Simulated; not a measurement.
CH5ClOSi at 11 levels of theory: results, times and hardware

CH5ClOSi (SMILES O[SiH2]CCl) has 9 atoms, and is taken here as neutral and with spin multiplicity 1. A run at the CCSD(T)/def2-TZVPP level (216 basis functions) finished in 1.7 min, on 2 threads of an Arm Neoverse V1. Every run below took under five minutes.

Neighbour distances include: C–Cl 1.79 Å, Si–O 1.64 Å, Si–C 1.88 Å, Si–H 1.48 to 1.49 Å. Single points, run with an electronic-structure code. Each one ran with 2 threads of an Arm Neoverse V1.

Method     Basis                       Energy (hartree)  Correlation energy (hartree)  HOMO–LUMO gap (eV)  Dipole (D)  Wall time  Notes
LDA        def2-TZVPP (216 functions)  −862.57230        –                             5.69                –           1.7 s
revPBE-D4  def2-TZVPP (216 functions)  −865.98676        –                             5.84                –           2.8 s
B97M-V     def2-TZVPP (216 functions)  −865.93545        –                             6.48                –           13 s
r²SCAN-D4  def2-TZVPP (216 functions)  −866.03505        –                             6.43                0.90        7.0 s      also forces
HSE06-D4   def2-TZVPP (216 functions)  −865.73290        –                             7.37                –           4.4 s
PBE0-D4    def2-TZVPP (216 functions)  −865.75359        –                             8.15                –           4.0 s
ωB97X-V    def2-TZVPP (216 functions)  −866.00286        –                             12.68               –           10 s
PBE-QIDH   def2-TZVPP (216 functions)  −865.56742        –                             –                   –           7.0 s      12 frozen orbitals
MP2        def2-QZVPP (404 functions)  −865.01854        −0.78987                      –                   –           24 s       12 frozen orbitals
RPA@PBE    def2-TZVPP (216 functions)  −865.36185        −1.21109                      –                   –           6.5 s      12 frozen orbitals
CCSD(T)    def2-TZVPP (216 functions)  −865.00376        −0.80288                      –                   –           1.7 min    12 frozen orbitals

At the same numerical settings on the same kind of machine, PBE-QIDH/def2-TZVPP took about 4.1 times as long as LDA/def2-TZVPP, RPA@PBE/def2-TZVPP about 3.8 times and CCSD(T)/def2-TZVPP about 60 times. No ratio to LDA/def2-TZVPP is drawn for r²SCAN-D4/def2-TZVPP or MP2/def2-QZVPP, since the runs differ in settings.

The CCSD(T)/def2-TZVPP run was launched with:
    dft run in.yaml --threads 2 --pin off --events-out ev --progress --plain --max-ram 4352MiB

Each time is the wall time of a single run on a host shared with other jobs, which makes it rough. The times of the program are those of a development build of December 2026. Unless noted, its times include a search for a lower state from other starts. Results belong to these settings; their convergence is not shown here.
